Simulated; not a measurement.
# ZnSnH3Cl at 2 levels of theory: results, times and hardware

ZnSnH3Cl has 6 atoms, and is taken here as neutral and with spin multiplicity 1. A run at the r²SCAN-D4/def2-SVP level (90 basis functions) needed 1.5 s, on 2 threads of an Intel Xeon Platinum 8259CL (Cascade Lake). Every run below took under a minute.

Neighbour distances include: Zn–Sn 3.23 Å, Sn–Cl 2.44 Å, Zn–Cl 2.45 Å, Sn–H 1.87 Å. Single points, run with an electronic-structure code. Hardware for each run: 2 threads of an Intel Xeon Platinum 8259CL (Cascade Lake).

| Method | Basis | Energy (hartree) | HOMO–LUMO gap (eV) | Wall time | Notes |
| --- | --- | --- | --- | --- | --- |
| r²SCAN-D4 | def2-SVP (90 functions) | −2455.34741 | 3.34 | 1.5 s | no search from other starts; core potential |
| HF | STO-3G (57 functions) | −8176.78853 | – | 10 s |  |

No ratio is drawn from the two times, since the runs differ in settings.

The r²SCAN-D4/def2-SVP run was launched with `dft run input.yaml --threads 2 --pin off --max-ram 4350MiB --events-out events.jsonl --progress --plain --runs-dir runs`.

Times are wall-clock times, each measured once on a host shared with other jobs, which makes it rough. The times of the program are those of a development build of December 2026. Unless noted, its times include a search for a lower state from other starts. The results hold for the settings shown, and need not be converged.
